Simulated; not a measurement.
# What r²SCAN and PBE0 cost for CHNSe

CHNSe (SMILES N=C=[Se]) has 4 atoms, and is taken here as neutral and with spin multiplicity 3, which need not be its ground state. A run at the PBE0/def2-TZVPD level (140 basis functions) finished in 36 s, on 2 threads of an Intel Xeon at 2.5 GHz (Skylake/Cascade Lake). Every run below took under a minute.

Neighbour distances: C–Se 1.71 Å, C–N 1.20 Å, N–H 1.01 Å. Single point, computed with an electronic-structure code. Settings: def2-TZVPD (140 functions); unrestricted. PBE0 took 36 s on 2 threads of an Intel Xeon at 2.5 GHz (Skylake/Cascade Lake). Result: energy −2494.50106 hartree.

Another geometry was used too. Neighbour distances: C–Se 1.68 Å, C–N 1.20 Å, N–H 1.00 Å. Single point, run with an electronic-structure code. Settings: def2-SVP (65 functions); unrestricted; no search from other starts. r²SCAN-D4 took 5.7 s on 2 threads of an Intel Xeon at 2.5 GHz (Skylake/Cascade Lake). Result: energy −2494.42636 hartree.

The PBE0/def2-TZVPD run was launched with `dft run input.yaml --threads 2 --pin off --max-ram 4350MiB --events-out events.jsonl --progress --plain --runs-dir runs`.

Times are wall-clock times, each measured once on a host shared with other jobs, which makes it rough. The program was a development build of December 2026, and later builds may differ in speed. Unless noted, its times include a search for a lower state from other starts. Results belong to these settings; their convergence is not shown here.
